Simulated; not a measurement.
CHFSnZn at 2 levels of theory: results, times and hardware

CHFSnZn has 5 atoms, and is taken here as neutral and with spin multiplicity 1. A run at the r²SCAN-D4/def2-SVP level (90 basis functions) took 4.5 s, on 1 thread of an Arm Neoverse V1. Every run below took under ten seconds.

Neighbour distances: Sn–F 2.08 Å, Sn–C 2.26 Å, Zn–C 1.96 Å, C–H 1.11 Å. Single points, computed with an electronic-structure code. Each one ran with 1 thread of an Arm Neoverse V1.

Method     Basis                    Energy (hartree)  Wall time  Notes
r²SCAN-D4  def2-SVP (90 functions)  −2131.78532       4.5 s      no search from other starts; core potential
HF         STO-3G (56 functions)    −7856.47470       9.0 s

No ratio is drawn from the two times, since the runs differ in settings.

The r²SCAN-D4/def2-SVP run was launched with:
    dft run input.yaml --threads 1 --pin off --max-ram 2610MiB --events-out events.jsonl --progress --plain --runs-dir runs

Times are wall-clock times, each measured once on a host shared with other jobs, which makes it rough. The program was a development build of December 2026, and later builds may differ in speed. Unless noted, its times include a search for a lower state from other starts. The results hold for the settings shown, and need not be converged.
